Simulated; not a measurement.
BSiH4OF: results and run times by method

BSiH4OF has 8 atoms, and is taken here as neutral and with spin multiplicity 1. A run at the CCSD(T)/def2-TZVPP level (191 basis functions) finished in 58 s, on 2 threads of an Arm Neoverse V1. Every run below took under a minute.

Neighbour distances include: B–Si 2.02 Å, B–O 1.39 Å, Si–H 1.53 Å, F–H 0.98 Å. No bond of normal length joins BSiH3O and HF, which come within 1.49 Å. Single points, computed with an electronic-structure code. Settings: def2-TZVPP (191 functions). Hardware for each run: 2 threads of an Arm Neoverse V1.

Method     Energy (hartree)  Correlation energy (hartree)  HOMO–LUMO gap (eV)  Wall time  Notes
PBE-D4     −491.52955        –                             –                   1.9 s
r²SCAN-D4  −491.76649        –                             –                   4.2 s
B3LYP-D4   −491.93047        –                             –                   2.8 s
PBE0-D4    −491.55921        –                             4.76                2.8 s
ωB97M-V    −491.80687        –                             –                   9.0 s
CCSD(T)    −491.09796        −0.78266                      –                   58 s       8 frozen orbitals

At the same numerical settings on the same kind of machine, r²SCAN-D4 took about 2.2 times as long as PBE-D4, ωB97M-V about 4.7 times and CCSD(T) about 31 times.

The CCSD(T) run was launched with:
    dft run in.yaml --threads 2 --pin off --events-out ev --progress --plain --max-ram 4352MiB

Each time is the wall time of a single run on a shared host, where other jobs can slow it. The times of the program are those of a development build of December 2026. Unless noted, its times include a search for a lower state from other starts. The results hold for the settings shown, and need not be converged.
